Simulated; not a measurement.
# How long does r²SCAN take for Hg4CdC6N6S6Br4?

The system is a periodic cell of composition Hg4CdC6N6S6Br4. A run at the r²SCAN level (27 atoms, 5×5×5 k mesh) took 7.1 min, on 2 threads of an Intel Xeon Platinum 8259CL (Cascade Lake).

Starting cell: 27 atoms, space group Fmm2, edges of 11.606, 9.765 and 14.484 Å, angles of 52.9°, 42.2° and 84.9°, 24.30 Å³ per atom. Relaxation of the atoms, run with an electronic-structure code. Further output: populations and field gradients. Settings: plane waves to 420 eV with PAW; a 5×5×5 k mesh; no spin polarisation. PBE took 19 min on 2 threads of an Intel Xeon Platinum 8259CL (Cascade Lake). Result: gap 1.77 eV.

Cell: 27 atoms, space group Fmm2, edges of 11.606, 9.765 and 14.484 Å, angles of 52.9°, 42.2° and 84.9°, 24.30 Å³ per atom. Single point with forces, stress, populations, fields on a grid and field gradients, computed with an electronic-structure code. Settings: plane waves to 500 eV with PAW; a 5×5×5 k mesh; no spin polarisation. r²SCAN took 7.1 min on 2 threads of an Intel Xeon Platinum 8259CL (Cascade Lake). Result: gap 2.10 eV, pressure −0.3 GPa, largest force 0.870 eV/Å.

The forces show that the atoms are well away from equilibrium.

The r²SCAN run was launched with `dft run input.yaml --threads 2 --pin off --max-ram 5120MiB --backend cpu --events-out ev --progress --plain --runs-dir out`.

Each time is the wall time of a single run on a host shared with other jobs, which makes it rough. The times of the program are those of a development build of December 2026. Gaps are read on the k mesh, which can miss the band edges. Results belong to these settings; their convergence is not shown here.
